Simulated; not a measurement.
ThSb at 3 levels of theory: results, times and hardware

The system is a crystal of composition ThSb. A run at the r²SCAN level (4 atoms, 8×8×6 k mesh) took 16 s, on 2 threads of an Arm Neoverse V2. Every run below took under a minute.

Cell: 4 atoms, space group P6_3/mmc, edges of 5.429, 5.429 and 6.278 Å, angles of 90°, 90° and 120°, 40.06 Å³ per atom. Single points with forces, stress and populations, computed with an electronic-structure code. Settings: an 8×8×6 k mesh; no spin polarisation. Each one ran with 2 threads of an Arm Neoverse V2.

Method  Basis        Gap (eV)  Pressure (GPa)  Wall time  Notes
LDA     PAW, 420 eV  none      −3.2            6.5 s
PBEsol  PAW, 420 eV  none      −2.1            6.5 s
r²SCAN  PAW, 500 eV  none      −0.1            16 s       also fields on a grid

No ratio to LDA is drawn for r²SCAN, since the runs differ in settings.

The r²SCAN run was launched with:
    dft run input.yaml --threads 2 --pin off --max-ram 3072MiB --backend cpu --events-out ev --progress --plain --runs-dir out

Times are wall-clock times, each measured once on a shared host, where other jobs can slow it. The program was a development build of December 2026, and later builds may differ in speed. The results hold for the settings shown, and need not be converged.
